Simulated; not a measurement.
# GePNH2O at 2 levels of theory: results, times and hardware

GePNH2O (SMILES O[P-][N+]#[GeH]) has 6 atoms, and is taken here as neutral and with spin multiplicity 1. A run at the r²SCAN-D4/def2-SVP level (88 basis functions) took 1.4 s, on 2 threads of an Arm Neoverse V2.

Neighbour distances include: Ge–N 1.77 Å, P–O 1.63 Å, P–N 1.54 Å, Ge–H 1.64 Å. Single points, run with an electronic-structure code. Each one ran with 2 threads of an Arm Neoverse V2.

| Method | Basis | Energy (hartree) | Wall time | Notes |
| --- | --- | --- | --- | --- |
| r²SCAN-D4 | def2-SVP (88 functions) | −2548.96313 | 1.4 s | no search from other starts |
| HF | STO-3G (39 functions) | −2517.34206 | 0.14 s |  |

No ratio is drawn from the two times, since the runs differ in settings.

The r²SCAN-D4/def2-SVP run was launched with `dft run input.yaml --threads 2 --pin off --max-ram 4350MiB --events-out events.jsonl --progress --plain --runs-dir runs`.

Times are wall-clock times, each measured once on a shared host, where other jobs can slow it. The times of the program are those of a development build of December 2026. Unless noted, its times include a search for a lower state from other starts. The results hold for the settings shown, and need not be converged.
